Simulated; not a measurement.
# What PBE and HSE06 cost for SrWO4

The system is a crystal of composition SrWO4. A run at the HSE06 level (12 atoms, 6×6×6 k mesh) took 2.1 min, on one NVIDIA H100 GPU and 2 threads of an AMD EPYC 7R13 (Zen 3). Every run below took under five minutes.

Cell: 12 atoms, space group I4_1/a, edges of 7.102 Å, angles of 135°, 135° and 65.6°, 14.72 Å³ per atom. Single points with forces and stress, computed with an electronic-structure code. Settings: a 6×6×6 k mesh; no spin polarisation.

| Method | Basis | Gap (eV) | Pressure (GPa) | Largest force (eV/Å) | Wall time | Hardware |
| --- | --- | --- | --- | --- | --- | --- |
| PBE | PAW, 420 eV | 4.45 | 2.4 | 0.050 | 15 s | 4 threads, Intel Xeon Platinum 8259CL (Cascade Lake) |
| r²SCAN | PAW (an earlier set), 500 eV | 4.87 | −2.0 | 0.466 | 9.5 s | 8 threads, Arm Neoverse V1 |
| HSE06 | PAW, 420 eV | 5.96 | −2.9 | 0.891 | 2.1 min | 1 × NVIDIA H100 + 2 threads, AMD EPYC 7R13 (Zen 3) |
| PBE0 | PAW, 420 eV | 6.74 | −3.0 | 0.878 | 2.0 min | 1 × NVIDIA H100 + 2 threads, AMD EPYC 7R13 (Zen 3) |

No ratio to PBE is drawn for r²SCAN, HSE06 or PBE0, since the runs differ in hardware and settings. From PBE to HSE06 the gap goes from 4.45 to 5.96 eV.

The starting cell is the same as above. Relaxations of cell and atoms, computed with an electronic-structure code. Further output: fields on a grid. Settings: a 6×6×6 k mesh; no spin polarisation. Each run used 8 threads of an Arm Neoverse V1.

| Method | Basis | Relaxed volume (Å³/atom) | Gap (eV) | Wall time |
| --- | --- | --- | --- | --- |
| PBE | PAW (an earlier set), 420 eV | 15.22 | 4.46 | 44 s |
| r²SCAN | PAW (an earlier set), 500 eV | 14.66 | 4.98 | 45 s |

No cost ratio is given, since the runs differ in settings.

The r²SCAN (relaxation) run was launched with `dft run input.yaml --threads 8 --pin off --max-ram 22528MiB --backend cpu --events-out ev --progress --plain --runs-dir out`.

Times are wall-clock times, each measured once on a shared host, where other jobs can slow it. Other jobs may have used the GPU too. The program was a development build of December 2026, and later builds may differ in speed. Gaps are read on the k mesh, which can miss the band edges. The results hold for the settings shown, and need not be converged.
